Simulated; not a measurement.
How long does PBE0 take for GaSiH5Cl?

GaSiH5Cl has 8 atoms, and is taken here as neutral and with spin multiplicity 2. A geometry optimisation at the PBE0/def2-SVP level (93 basis functions) needed 8.2 s, on 4 threads of an Intel Xeon at 2.6 GHz (Ice Lake).

Neighbour distances at the start: Si–Cl 2.11 Å, Ga–H 1.58 Å, Si–H 1.49 Å. No bond of normal length joins GaH2 and SiH3Cl, which come within 3.44 Å. Geometry optimisation, computed with an electronic-structure code. Settings: def2-SVP (93 functions); unrestricted. PBE0 took 8.2 s on 4 threads of an Intel Xeon at 2.6 GHz (Ice Lake). Result: energy −2676.49620 hartree, dipole 1.75 D.

Neighbour distances at the start: Si–Cl 2.11 Å, Ga–H 1.60 Å, Si–H 1.47 Å. No bond of normal length joins GaH2 and SiH3Cl, which come within 3.45 Å. Geometry optimisation, run with an electronic-structure code. Settings: def2-SVP (93 functions); unrestricted. HF took 32 s on 2 threads of an Arm Neoverse N1. Result: energy −2674.09404 hartree, dipole 2.11 D.

The PBE0 run was launched with:
    dft run input.yaml --threads 4 --pin off --max-ram 5120MiB --backend cpu --events-out ev --progress --plain --runs-dir out

Times are wall-clock times, each measured once on a shared host, where other jobs can slow it. The program was a development build of December 2026, and later builds may differ in speed. Unless noted, its times include a search for a lower state from other starts. The results hold for the settings shown, and need not be converged.
